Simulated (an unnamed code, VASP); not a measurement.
# LiCa: results and run times by method

The system is a crystal of composition LiCa. A relaxation of cell and atoms at the r²SCAN level (2 atoms, 12×12×12 k mesh) finished in 36 s in the unnamed code, on 1 thread of an Arm Neoverse V1.

Starting cell: 2 atoms, space group Pm-3m, edges of 3.805 Å, angles of 90°, 27.55 Å³ per atom. Relaxation of cell and atoms, computed with the unnamed code. Further output: fields on a grid. Settings: plane waves to 500 eV with PAW; a 12×12×12 k mesh; no spin polarisation. r²SCAN took 36 s on 1 thread of an Arm Neoverse V1. Result: relaxed volume 32.00 Å³/atom, no gap.

Another cell: 2 atoms, space group Pm-3m, edges of 3.912 Å, angles of 90°, 29.93 Å³ per atom. Single point, computed with VASP 6.6.1. Settings: plane waves to 520 eV with PAW (Ca_sv, Li_sv); a 6×6×6 k mesh; no spin polarisation; PBEsol. Result: no gap.

The r²SCAN run was launched with `dft run input.yaml --threads 1 --pin off --max-ram 2560MiB --backend cpu --events-out ev --progress --plain --runs-dir out`.

Each time is the wall time of a single run on a shared host, where other jobs can slow it. The unnamed code was a development build of December 2026, and later builds may differ in speed. The results hold for the settings shown, and need not be converged.
